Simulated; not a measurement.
The cost of calculations on C2H4N

C2H4N has 7 atoms, and is taken here as neutral and with spin multiplicity 2. A run at the CCSD(T)/def2-TZVPP level (149 basis functions) finished in 32 s, on 2 threads of an Intel Xeon Platinum 8375C (Ice Lake).

Neighbour distances: C–N 1.24 Å, C–C 1.50 Å, C–H 1.09 to 1.10 Å. Single points, computed with an electronic-structure code. Settings: def2-TZVPP (149 functions); unrestricted. Each one ran with 2 threads of an Intel Xeon Platinum 8375C (Ice Lake).

Method     Energy (hartree)  Correlation energy (hartree)  Wall time  Notes
PBE-D4     −133.18337        –                             2.4 s
r²SCAN-D4  −133.27687        –                             4.0 s
B3LYP-D4   −133.36645        –                             2.4 s
PBE0-D4    −133.19470        –                             2.5 s
ωB97M-V    −133.29137        –                             7.0 s
CCSD(T)    −133.07261        −0.54579                      32 s       3 frozen orbitals

No ratio to PBE-D4 is drawn for the higher levels, because of different settings or searches for a lower state. ⟨S²⟩ of the unrestricted determinant reaches 0.90, against 0.75 for a pure spin state.

The CCSD(T) run was launched with:
    dft run in.yaml --threads 2 --pin off --events-out ev --progress --plain --max-ram 4352MiB

Times are wall-clock times, each measured once on a shared host, where other jobs can slow it. The times of the program are those of a development build of December 2026. Unless noted, its times include a search for a lower state from other starts. Results belong to these settings; their convergence is not shown here.
